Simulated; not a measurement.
# The cost of calculations on CsScCl3

The system is a crystal of composition CsScCl3. A relaxation of cell and atoms at the r²SCAN level (5 atoms, 8×8×8 k mesh) took 33 s, on 1 thread of a virtual AMD Turin (Zen 5). Every run below took under a minute.

Starting cell: 5 atoms, space group Pm-3m, edges of 5.165 Å, angles of 90°, 27.56 Å³ per atom. Relaxations of cell and atoms, run with an electronic-structure code. Settings: an 8×8×8 k mesh; no spin polarisation.

| Method | Basis | Relaxed volume (Å³/atom) | Gap (eV) | Wall time | Hardware |
| --- | --- | --- | --- | --- | --- |
| PBE | PAW, 420 eV | 27.91 | none | 27 s | 1 thread, Arm Neoverse V2 |
| r²SCAN | PAW, 500 eV | 27.19 | none | 33 s | 1 thread, virtual AMD Turin (Zen 5) |

No ratio is drawn from the two times, since the runs differ in hardware and settings.

The r²SCAN run was launched with `dft run input.yaml --threads 1 --pin off --max-ram 3072MiB --backend cpu --events-out ev --progress --plain --runs-dir out`.

Times are wall-clock times, each measured once on a host shared with other jobs, which makes it rough. The times of the program are those of a development build of December 2026. The results hold for the settings shown, and need not be converged.
